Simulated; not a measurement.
# AlB2H5O: results and run times by method

AlB2H5O (SMILES OB[BH][AlH2]) has 9 atoms, and is taken here as neutral and with spin multiplicity 1. A run at the CCSD(T)/def2-TZVPP level (205 basis functions) finished in 65 s, on 2 threads of an Arm Neoverse V1. Every run below took under five minutes.

Neighbour distances include: Al–B 2.11 Å, B–O 1.36 Å, B–B 1.65 Å, Al–H 1.59 to 1.60 Å. Single points, run with an electronic-structure code. Settings: def2-TZVPP (205 functions). Each one ran with 2 threads of an Arm Neoverse V1.

| Method | Energy (hartree) | Correlation energy (hartree) | HOMO–LUMO gap (eV) | Wall time | Notes |
| --- | --- | --- | --- | --- | --- |
| PBE-D4 | −370.08032 | – | – | 2.1 s |  |
| r²SCAN-D4 | −370.28505 | – | – | 5.0 s |  |
| B3LYP-D4 | −370.43808 | – | – | 3.1 s |  |
| PBE0-D4 | −370.11910 | – | 4.79 | 3.2 s |  |
| ωB97M-V | −370.31061 | – | – | 10 s |  |
| CCSD(T) | −369.67848 | −0.57711 | – | 65 s | 8 frozen orbitals |

On like hardware and at like settings, r²SCAN-D4 took about 2.4 times as long as PBE-D4, ωB97M-V about 4.7 times and CCSD(T) about 31 times.

The CCSD(T) run was launched with `dft run in.yaml --threads 2 --pin off --events-out ev --progress --plain --max-ram 4352MiB`.

Times are wall-clock times, each measured once on a shared host, where other jobs can slow it. The program was a development build of December 2026, and later builds may differ in speed. Unless noted, its times include a search for a lower state from other starts. The results hold for the settings shown, and need not be converged.
